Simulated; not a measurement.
# How long does CCSD(T) take for C3H4Si?

C3H4Si has 8 atoms, and is taken here as neutral and with spin multiplicity 1. A run at the CCSD(T)/def2-TZVPP level (191 basis functions) needed 38 s, on 2 threads of an Arm Neoverse V2. Every run below took under a minute.

Neighbour distances: Si–C 1.87 Å, C–C 1.30 to 1.31 Å, Si–H 1.53 Å, C–H 1.08 to 1.09 Å. Single points, run with an electronic-structure code. Settings: def2-TZVPP (191 functions). Hardware for each run: 2 threads of an Arm Neoverse V2.

| Method | Energy (hartree) | Correlation energy (hartree) | HOMO–LUMO gap (eV) | Wall time | Notes |
| --- | --- | --- | --- | --- | --- |
| PBE-D4 | −405.84801 | – | – | 1.8 s |  |
| r²SCAN-D4 | −406.04504 | – | – | 4.0 s |  |
| B3LYP-D4 | −406.18602 | – | – | 1.9 s |  |
| PBE0-D4 | −405.88118 | – | 3.78 | 2.4 s |  |
| ωB97M-V | −406.07494 | – | – | 7.0 s |  |
| CCSD(T) | −405.43600 | −0.63585 | – | 38 s | 8 frozen orbitals |

With matching settings and hardware, r²SCAN-D4 took about 2.2 times as long as PBE-D4, ωB97M-V about 3.9 times and CCSD(T) about 21 times.

The CCSD(T) run was launched with `dft run in.yaml --threads 2 --pin off --events-out ev --progress --plain --max-ram 4352MiB`.

Each time is the wall time of a single run on a shared host, where other jobs can slow it. The program was a development build of December 2026, and later builds may differ in speed. Unless noted, its times include a search for a lower state from other starts. The results hold for the settings shown, and need not be converged.
